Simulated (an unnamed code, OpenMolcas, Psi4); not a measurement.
Timings for CHCuO: PBE, CCSD(T) and more

CHCuO has 4 atoms, and is taken here as neutral and with spin multiplicity 1. A run at the CCSD(T)/def2-TZVPD level (134 basis functions) finished in 8.0 s in the unnamed code, on 4 threads of an Arm Neoverse V2, building on an earlier run. Every run below took under a minute.

Neighbour distances: Cu–C 1.84 Å, C–O 1.12 Å, Cu–H 1.52 Å. Single points, computed with the unnamed code. Settings: no search from other starts. Each run used 4 threads of an Arm Neoverse V2.

Method        Basis                       Energy (hartree)  Correlation energy (hartree)  HOMO–LUMO gap (eV)  Dipole (D)  Wall time  Notes
BLYP-D4       def2-TZVP (113 functions)   −1754.59164       –                             2.78                –           0.70 s     started from an earlier run
PBE-D4        def2-TZVP (113 functions)   −1754.13628       –                             2.74                –           0.60 s     started from an earlier run
B97M-V        def2-TZVP (113 functions)   −1754.13951       –                             3.10                –           2.2 s      started from an earlier run
r²SCAN-D4     def2-TZVP (113 functions)   −1754.42787       –                             3.05                3.07        1.6 s      started from an earlier run; also forces
HF            STO-3G (29 functions)       −1732.07290       –                             6.75                –           1.6 s
B3LYP-D4      def2-TZVP (113 functions)   −1754.54960       –                             4.30                –           0.70 s     started from an earlier run
CAM-B3LYP-D4  def2-TZVP (113 functions)   −1754.55460       –                             7.24                –           0.85 s     started from an earlier run
r²SCANh-D4    def2-TZVP (113 functions)   −1754.39288       –                             3.80                –           1.4 s      started from an earlier run
B2PLYP        def2-TZVP (113 functions)   −1754.11968       –                             –                   –           1.4 s      11 frozen orbitals; started from an earlier run
MP2           def2-TZVP (113 functions)   −1753.10836       −0.84281                      –                   –           0.60 s     11 frozen orbitals; started from an earlier run
RPA@PBE       def2-TZVP (113 functions)   −1753.33800       −1.15014                      –                   –           1.2 s      11 frozen orbitals; started from an earlier run
CCSD(T)       def2-TZVPD (134 functions)  −1753.08291       −0.81685                      –                   –           8.0 s      11 frozen orbitals; started from an earlier run

No ratio to PBE-D4/def2-TZVP is drawn for the higher levels, because of different settings or a start from an earlier run.

Another geometry was used too. Neighbour distances: Cu–C 1.79 Å, C–O 1.14 Å, Cu–H 1.49 Å. Single points, computed with Psi4 1.11.

Method            Basis                        Energy (hartree)  Correlation energy (hartree)  HOMO–LUMO gap (eV)  Dipole (D)  Hardware                                             Notes
TPSS              6-31G** (67 functions)       −1754.18255       –                             2.79                1.99        1 thread, Intel Xeon 6975P-C (Granite Rapids)
B3LYP             6-31G* (64 functions)        −1754.17197       –                             4.53                2.39        1 thread, Intel Xeon Platinum 8259CL (Cascade Lake)  also forces
B2GP-PLYP-D3(BJ)  aug-pcseg-0 (62 functions)   −1749.94291       –                             –                   –           1 thread, Intel Xeon 6975P-C (Granite Rapids)        11 frozen orbitals; density fitting; density fitting for correlation
MP2               aug-cc-pVDZ (114 functions)  −1753.12265       −0.85574                      –                   –           1 thread, Intel Xeon Platinum 8259CL (Cascade Lake)  11 frozen orbitals; unrestricted; density fitting; density fitting for correlation
CCSD              def2-SVPD (85 functions)     −1752.61049       −0.71352                      –                   –           1 thread, Intel Xeon at 2.6 GHz (Ice Lake)           7 frozen orbitals

No ratio to TPSS/6-31G** is drawn for the higher levels, since the runs differ in hardware or settings. A busy host probably lengthened the run of CCSD/def2-SVPD.

The geometry is the same as just above. Single points, run with OpenMolcas 26.06. Settings: 6-31G* (64 functions). Each run used 1 thread of an Arm Neoverse V1.

Method  Energy (hartree)  HOMO–LUMO gap (eV)  Dipole (D)  Notes
TPSS    −1754.17916       2.79                1.97        also forces
B3LYP   −1754.17198       4.53                2.39        also forces
B2PLYP  −1753.71003       –                   –           7 frozen orbitals

The CCSD(T)/def2-TZVPD run was launched with:
    dft run in.yaml --threads 4 --pin off --events-out ev --progress --plain --max-ram 3916MiB

Each time is the wall time of a single run on a host shared with other jobs, which makes it rough. The times of the unnamed code are those of a development build of December 2026. Results belong to these settings; their convergence is not shown here.
